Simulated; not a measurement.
# How long does CCSD(T) take for SiH2SeF2?

SiH2SeF2 has 6 atoms, and is taken here as neutral and with spin multiplicity 1. A run at the CCSD(T)/def2-TZVPP level (180 basis functions) needed 60 s, on 4 threads of an Arm Neoverse V1.

Neighbour distances: Si–Se 2.25 Å, Si–F 1.58 Å, Se–H 1.47 Å, Si–H 1.47 Å. The geometry need not be a minimum. Single points, run with an electronic-structure code. Each one ran with 4 threads of an Arm Neoverse V1.

| Method | Basis | Energy (hartree) | Correlation energy (hartree) | HOMO–LUMO gap (eV) | Wall time | Notes |
| --- | --- | --- | --- | --- | --- | --- |
| LDA | def2-TZVPP (180 functions) | −2886.34325 | – | – | 0.80 s |  |
| PBE-D4 | def2-TZVPP (180 functions) | −2891.50030 | – | – | 1.4 s |  |
| B97M-V | def2-TZVPP (180 functions) | −2891.61477 | – | – | 6.0 s |  |
| r²SCAN-D4 | def2-TZVPP (180 functions) | −2892.08412 | – | – | 3.0 s |  |
| HF | STO-3G (39 functions) | −2856.46198 | – | – | 0.15 s |  |
| B3LYP-D4 | def2-TZVPP (180 functions) | −2892.26397 | – | – | 2.4 s |  |
| PBE0-D4 | def2-TZVPP (180 functions) | −2891.60578 | – | 7.38 | 2.1 s |  |
| ωB97M-V | def2-TZVPP (180 functions) | −2891.99723 | – | – | 7.5 s |  |
| PBE-QIDH | def2-TZVPP (180 functions) | −2891.18205 | – | – | 3.7 s | 16 frozen orbitals |
| MP2 | def2-QZVPP (333 functions) | −2890.41092 | −1.25184 | – | 12 s | 16 frozen orbitals |
| RPA@PBE | def2-TZVPP (180 functions) | −2890.39099 | −1.35968 | – | 3.3 s | 16 frozen orbitals |
| CCSD(T) | def2-TZVPP (180 functions) | −2890.02552 | −0.93322 | – | 60 s | 16 frozen orbitals |

On like hardware and at like settings, PBE-QIDH/def2-TZVPP took about 2.6 times as long as PBE-D4/def2-TZVPP, RPA@PBE/def2-TZVPP about 2.3 times and CCSD(T)/def2-TZVPP about 42 times. No ratio to PBE-D4/def2-TZVPP is drawn for MP2/def2-QZVPP, since the runs differ in settings.

The CCSD(T)/def2-TZVPP run was launched with `dft run in.yaml --threads 4 --pin off --events-out ev --progress --plain --max-ram 9574MiB`.

Times are wall-clock times, each measured once on a host shared with other jobs, which makes it rough. The times of the program are those of a development build of December 2026. Unless noted, its times include a search for a lower state from other starts. The results hold for the settings shown, and need not be converged.
